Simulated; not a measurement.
# C4H5Li: results and run times by method

C4H5Li has 10 atoms, and is taken here as neutral and with spin multiplicity 1. A run at the r²SCAN-D4/def2-SVP level (90 basis functions) finished in 1.8 s, on 2 threads of an Arm Neoverse V1. Every run below took under ten seconds.

Neighbour distances: C–C 1.21 to 1.46 Å, Li–C 1.93 to 2.32 Å, C–H 1.09 Å. Single points, run with an electronic-structure code. Each run used 2 threads of an Arm Neoverse V1.

| Method | Basis | Energy (hartree) | Wall time | Notes |
| --- | --- | --- | --- | --- |
| r²SCAN-D4 | def2-SVP (90 functions) | −162.65005 | 1.8 s | no search from other starts |
| HF | STO-3G (30 functions) | −159.74803 | 0.12 s |  |

No ratio is drawn from the two times, since the runs differ in settings.

The r²SCAN-D4/def2-SVP run was launched with `dft run input.yaml --threads 2 --pin off --max-ram 4350MiB --events-out events.jsonl --progress --plain --runs-dir runs`.

Each time is the wall time of a single run on a shared host, where other jobs can slow it. The program was a development build of December 2026, and later builds may differ in speed. Unless noted, its times include a search for a lower state from other starts. Results belong to these settings; their convergence is not shown here.
